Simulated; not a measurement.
# Timings for Li16Nb16O49: PBE, HSE06 and more

The system is a supercell of composition Li16Nb16O49. A run at the HSE06 level (81 atoms, 1×1×1 k mesh) took 2.2 min, on 8 threads of an Arm Neoverse V1, building on an earlier run. Every run below took under five minutes.

Cell: 81 atoms, edges of 11.101 Å, angles of 55.7°, 10.76 Å³ per atom. Single points with forces, run with an electronic-structure code. Settings: a 1×1×1 k mesh; no spin polarisation. Each one ran with 8 threads of an Arm Neoverse V1.

| Method | Basis | Gap (eV) | Largest force (eV/Å) | Wall time | Notes |
| --- | --- | --- | --- | --- | --- |
| PBE | PAW (an earlier set), 420 eV | 2.67 | 0.012 | 4.9 s | started from an earlier run |
| r²SCAN | PAW (an earlier set), 500 eV | 3.06 | 0.337 | 22 s |  |
| HSE06 | PAW (an earlier set), 420 eV | 4.25 | 1.120 | 2.2 min | started from an earlier run; also populations and analysis of states |

No ratio to PBE is drawn for r²SCAN or HSE06, since the runs differ in settings. The gap is 1.58 eV wider with HSE06 than with PBE.

The HSE06 run was launched with `dft run input.yaml --threads 8 --pin off --max-ram 18841MiB --backend cpu --events-out ev --progress --plain --runs-dir out`.

Times are wall-clock times, each measured once on a host shared with other jobs, which makes it rough. The program was a development build of December 2026, and later builds may differ in speed. Gaps lie between the cell's highest filled and lowest empty level on the k mesh. The 1×1×1 mesh is coarse, and a denser one would cost more. Results belong to these settings; their convergence is not shown here.
